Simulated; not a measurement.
# The cost of calculations on C4H8OSi

C4H8OSi (SMILES C=C(O)C(=C)[SiH3]) has 14 atoms, and is taken here as neutral and with spin multiplicity 1. A geometry optimisation at the PBE0-D4/6-31G* level (110 basis functions) needed 77 s, on 2 threads of an Arm Neoverse V1. Every run below took under five minutes.

Neighbour distances include: Si–C 1.89 Å, C–O 1.37 Å, C–C 1.33 to 1.46 Å, Si–H 1.46 to 1.47 Å. Single points, run with an electronic-structure code. Each run used 2 threads of an Intel Xeon 6975P-C (Granite Rapids).
- r²SCAN-D4 (def2-SVP, 128 functions; no search from other starts): 1.4 s; energy −521.47716 hartree, HOMO–LUMO gap 3.78 eV
- HF (STO-3G, 42 functions): 0.22 s; energy −513.64165 hartree

No cost ratio is given, since the runs differ in settings.

Neighbour distances at the start include: Si–C 1.91 Å, C–O 1.35 Å, C–C 1.29 to 1.49 Å, Si–H 1.46 to 1.50 Å. Geometry optimisation, run with an electronic-structure code. Settings: 6-31G* (110 functions). PBE0-D4 took 77 s on 2 threads of an Arm Neoverse V1. Result: energy −521.49122 hartree, dipole 1.61 D.

The PBE0-D4/6-31G* run was launched with `dft run input.yaml --threads 2 --pin off --max-ram 3072MiB --backend cpu --events-out ev --progress --plain --runs-dir out`.

Each time is the wall time of a single run on a shared host, where other jobs can slow it. The program was a development build of December 2026, and later builds may differ in speed. Unless noted, its times include a search for a lower state from other starts. Results belong to these settings; their convergence is not shown here.
